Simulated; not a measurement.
# Timings for CH2FGaSe: r²SCAN, CCSD(T) and more

CH2FGaSe (SMILES F[CH2][Ga+][Se-]) has 6 atoms, and is taken here as neutral and with spin multiplicity 1. A run at the CCSD(T)/def2-SVP level (102 basis functions) finished in 8.1 s, on 2 threads of an Arm Neoverse V1. Every run below took under a minute.

Neighbour distances: Ga–Se 2.13 Å, Ga–C 1.98 Å, C–F 1.38 Å, C–H 1.10 Å. Single points, computed with an electronic-structure code. Hardware for each run: 2 threads of an Arm Neoverse V1.

| Method | Basis | Energy (hartree) | Correlation energy (hartree) | HOMO–LUMO gap (eV) | Dipole (D) | Wall time | Notes |
| --- | --- | --- | --- | --- | --- | --- | --- |
| PBE0 | def2-TZVPD (206 functions) | −4464.96536 | – | 5.18 | 3.84 | 9.9 s | also forces |
| MP2 | def2-TZVPP (186 functions) | −4462.53962 | −0.89599 | – | – | 6.9 s | 20 frozen orbitals |
| CCSD(T) | def2-SVP (102 functions) | −4461.71172 | −0.78475 | – | – | 8.1 s | 20 frozen orbitals |

No ratio to PBE0/def2-TZVPD is drawn for MP2/def2-TZVPP or CCSD(T)/def2-SVP, since the runs differ in settings.

Another geometry was used too. Neighbour distances: Ga–Se 2.20 Å, Ga–C 2.09 Å, C–F 1.43 Å, C–H 1.09 Å. Single point, run with an electronic-structure code. Settings: def2-SVP (102 functions); no search from other starts. r²SCAN-D4 took 2.3 s on 2 threads of an Arm Neoverse V1. Result: energy −4464.84184 hartree.

The CCSD(T)/def2-SVP run was launched with `dft run input.yaml --threads 2 --pin off --max-ram 4350MiB --events-out events.jsonl --progress --plain --runs-dir runs`.

Times are wall-clock times, each measured once on a host shared with other jobs, which makes it rough. The times of the program are those of a development build of December 2026. Unless noted, its times include a search for a lower state from other starts. Results belong to these settings; their convergence is not shown here.
